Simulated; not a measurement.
# The cost of calculations on C5H16AlN

C5H16AlN has 23 atoms, and is taken here with a charge of +1 and with spin multiplicity 2. A run at the PBE0-D4/def2-TZVP level (319 basis functions) needed 3.0 s, on one NVIDIA H100 GPU and 2 threads of an AMD EPYC 7R13 (Zen 3). Every run below took under ten seconds.

Neighbour distances include: Al–N 2.09 Å, Al–C 1.99 Å, C–N 1.46 Å, N–H 1.02 Å. Single points, computed with an electronic-structure code. Settings: def2-TZVP (319 functions); unrestricted; no search from other starts. Each run used one NVIDIA H100 GPU and 2 threads of an AMD EPYC 7R13 (Zen 3).

| Method | Energy (hartree) | Wall time | Notes |
| --- | --- | --- | --- |
| PBE-D4 | −496.69191 | 2.4 s | started from an earlier run |
| BHLYP-D4 | −497.01716 | 5.5 s | started from an earlier run |
| PBE0-D4 | −496.75050 | 3.0 s |  |

No ratio to PBE-D4 is drawn for BHLYP-D4 or PBE0-D4, because of different settings or a start from an earlier run.

The PBE0-D4 run was launched with `dft run in.yaml --threads 2 --pin off --events-out ev --progress --plain --max-ram 20480MiB --backend cuda --devices 0, --max-vram 18GiB`.

Each time is the wall time of a single run on a shared host, where other jobs can slow it. Other jobs may have used the GPU too. The program was a development build of December 2026, and later builds may differ in speed. The results hold for the settings shown, and need not be converged.
